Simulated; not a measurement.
# How long does CCSD(T) take for C6H6ClF?

C6H6ClF (SMILES FC1=CCC(Cl)=CC1) has 14 atoms, and is taken here as neutral and with spin multiplicity 1. A run at the CCSD(T)/def2-SVP level (146 basis functions) took 27 s, on 4 threads of an Arm Neoverse V2. Every run below took under a minute.

Neighbour distances: C–Cl 1.75 Å, C–F 1.35 Å, C–C 1.34 to 1.50 Å, C–H 1.10 to 1.12 Å. Single points, run with an electronic-structure code. Hardware for each run: 4 threads of an Arm Neoverse V2.

| Method | Basis | Energy (hartree) | Correlation energy (hartree) | Wall time | Notes |
| --- | --- | --- | --- | --- | --- |
| MP2 | def2-TZVPP (343 functions) | −791.13879 | −1.39518 | 9.3 s | 12 frozen orbitals |
| CCSD(T) | def2-SVP (146 functions) | −790.41730 | −1.21019 | 27 s | 12 frozen orbitals |

No cost ratio is given, since the runs differ in settings.

Another geometry was used too. Neighbour distances: C–Cl 1.74 Å, C–F 1.36 Å, C–C 1.32 to 1.50 Å, C–H 1.08 to 1.10 Å. Single point, run with an electronic-structure code. Settings: def2-SVP (146 functions); no search from other starts. r²SCAN-D4 took 1.7 s on 4 threads of an Arm Neoverse V2. Result: energy −791.66203 hartree.

The CCSD(T)/def2-SVP run was launched with `dft run input.yaml --threads 4 --pin off --max-ram 7830MiB --events-out events.jsonl --progress --plain --runs-dir runs`.

Each time is the wall time of a single run on a shared host, where other jobs can slow it. The program was a development build of December 2026, and later builds may differ in speed. Unless noted, its times include a search for a lower state from other starts. Results belong to these settings; their convergence is not shown here.
